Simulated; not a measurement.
# The cost of calculations on MgGa47O72

The system is a supercell of composition MgGa47O72. A run at the HSE06 level (120 atoms, 1×1×1 shifted k mesh) finished in 3.8 min, on one NVIDIA GB300 GPU and 8 threads of an Arm Neoverse V2. Every run below took under five minutes.

Cell: 120 atoms, edges of 12.277, 9.142 and 11.621 Å, angles of 90°, 103.7° and 90°, 10.56 Å³ per atom. Single point with forces, populations and analysis of states, computed with an electronic-structure code. Settings: plane waves to 420 eV with PAW; a 1×1×1 shifted k mesh; spin-polarised; symmetry off. HSE06 took 3.8 min on one NVIDIA GB300 GPU and 8 threads of an Arm Neoverse V2. Result: gap 0.34 eV, largest force 0.485 eV/Å, net moment 1.00 μB.

Starting cell: 120 atoms, edges of 12.277, 9.142 and 11.621 Å, angles of 90°, 103.7° and 90°, 10.56 Å³ per atom. Its atoms' positions may differ from those above. Relaxation of the atoms, computed with an electronic-structure code. Further output: populations. Settings: plane waves to 420 eV with PAW; a 1×1×1 shifted k mesh; spin-polarised; symmetry off. PBEsol took 22 s on one NVIDIA GB300 GPU and 8 threads of an Arm Neoverse V2. Result: gap 0.05 eV, net moment 1.00 μB.

The HSE06 run was launched with `dft run in.yaml --threads 8 --pin off --max-ram 118750MiB --runs-dir r --events-out ev --progress --plain --backend cuda --devices 0,`.

Each time is the wall time of a single run on a shared host, where other jobs can slow it. Other jobs may have used the GPU too. The times of the program are those of a development build of December 2026. With spin, its times can include a search for a lower state. Gaps lie between the cell's highest filled and lowest empty level on the k mesh. Results belong to these settings; their convergence is not shown here.
